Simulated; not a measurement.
# Al2H4Se: results and run times by method

Al2H4Se (SMILES [AlH2][AlH][SeH]) has 7 atoms, and is taken here as neutral and with spin multiplicity 3, which need not be its ground state. A run at the CCSD(T)/cc-pVDZ level (83 basis functions) needed 57 s, on 1 thread of an Arm Neoverse V2. Every run below took under five minutes.

Neighbour distances: Al–Se 2.33 Å, Al–Al 2.58 Å, Se–H 1.47 Å, Al–H 1.59 Å. Single points, run with an electronic-structure code. Settings: cc-pVDZ (83 functions); unrestricted. Hardware for each run: 1 thread of an Arm Neoverse V2.

| Method | Energy (hartree) | Correlation energy (hartree) | Wall time | Notes |
| --- | --- | --- | --- | --- |
| BLYP | −2888.71189 | – | 24 s |  |
| SVWN5 | −2883.13252 | – | 12 s |  |
| r²SCAN | −2888.62303 | – | 56 s |  |
| HF | −2885.89309 | – | 11 s |  |
| B3LYP | −2888.76451 | – | 36 s |  |
| PBE0 | −2888.17259 | – | 35 s |  |
| ωB97M-V | −2888.48959 | – | 4.8 min |  |
| B2PLYP | −2888.00866 | – | 23 s | 19 frozen orbitals |
| MP2 | −2886.14411 | −0.25102 | 13 s | 19 frozen orbitals |
| RPA@PBE | −2886.36296 | −0.51234 | 36 s | 19 frozen orbitals |
| CCSD(T) | −2886.20114 | −0.30805 | 57 s | 19 frozen orbitals |

No ratio to BLYP is drawn for the higher levels, because of different settings or searches for a lower state. MP2 gives 81 % of the correlation energy of CCSD(T).

The CCSD(T) run was launched with `dft run run.yaml --threads 1 --pin off --max-ram 2610MiB --events-out events.jsonl --progress --plain --runs-dir runs`.

Each time is the wall time of a single run on a shared host, where other jobs can slow it. The program was a development build of December 2026, and later builds may differ in speed. Unless noted, its times include a search for a lower state from other starts. Results belong to these settings; their convergence is not shown here.
